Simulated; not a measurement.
# What PBE and HSE06 cost for CaSi63C64

The system is a supercell of composition CaSi63C64 with a charge of −1 per cell. A run at the HSE06 level (128 atoms, 1×1×1 shifted k mesh) took 90 s, on one NVIDIA H100 GPU and 4 threads of an AMD EPYC 7R13 (Zen 3), building on an earlier run. Every run below took under five minutes.

Cell: 128 atoms, edges of 12.388 Å, angles of 60°, 10.50 Å³ per atom. Single points with forces, computed with an electronic-structure code. Settings: spin-polarised; total moment held. Each one ran with one NVIDIA H100 GPU and 4 threads of an AMD EPYC 7R13 (Zen 3).

| Method | Basis | k mesh | Gap (eV) | Largest force (eV/Å) | Net moment (μB) | Wall time | Notes |
| --- | --- | --- | --- | --- | --- | --- | --- |
| PBE | PAW (an earlier set), 420 eV | 1×1×1 shifted | 0.16 | 0.029 | 1.00 | 6.8 s | started from an earlier run |
| r²SCAN | PAW (an earlier set), 500 eV | 2×2×2 shifted | 0.08 | 0.338 | 1.00 | 28 s |  |
| HSE06 | PAW (an earlier set), 420 eV | 1×1×1 shifted | – | 0.362 | – | 90 s | started from an earlier run; also populations, field gradients and analysis of states |

No ratio to PBE is drawn for r²SCAN or HSE06, since the runs differ in settings. At one k point in this cell, the results of HSE06 may be off.

Each time is the wall time of a single run on a host shared with other jobs, which makes it rough. Other jobs may have used the GPU too. The times of the program are those of a development build of December 2026. With spin, its times can include a search for a lower state. Gaps lie between the cell's highest filled and lowest empty level on the k mesh. Results belong to these settings; their convergence is not shown here.
